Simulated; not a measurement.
# Timings for AlBSnH5O: HF and r²SCAN

AlBSnH5O has 9 atoms, and is taken here as neutral and with spin multiplicity 2. A run at the r²SCAN-D4/def2-SVP level (97 basis functions) finished in 5.4 s, on 2 threads of an Arm Neoverse V2. Every run below took under ten seconds.

Neighbour distances include: Al–Sn 3.18 Å, Sn–O 2.26 Å, Al–B 2.22 Å, B–O 1.27 Å. Single points, run with an electronic-structure code. Settings: unrestricted. Hardware for each run: 2 threads of an Arm Neoverse V2.

| Method | Basis | Energy (hartree) | Wall time | Notes |
| --- | --- | --- | --- | --- |
| r²SCAN-D4 | def2-SVP (97 functions) | −559.58808 | 5.4 s | no search from other starts; core potential |
| HF | STO-3G (51 functions) | −6303.28688 | 2.7 s |  |

No cost ratio is given, since the runs differ in settings. ⟨S²⟩ of the unrestricted determinant reaches 1.16, against 0.75 for a pure spin state.

The r²SCAN-D4/def2-SVP run was launched with `dft run input.yaml --threads 2 --pin off --max-ram 4350MiB --events-out events.jsonl --progress --plain --runs-dir runs`.

Times are wall-clock times, each measured once on a shared host, where other jobs can slow it. The program was a development build of December 2026, and later builds may differ in speed. Unless noted, its times include a search for a lower state from other starts. The results hold for the settings shown, and need not be converged.
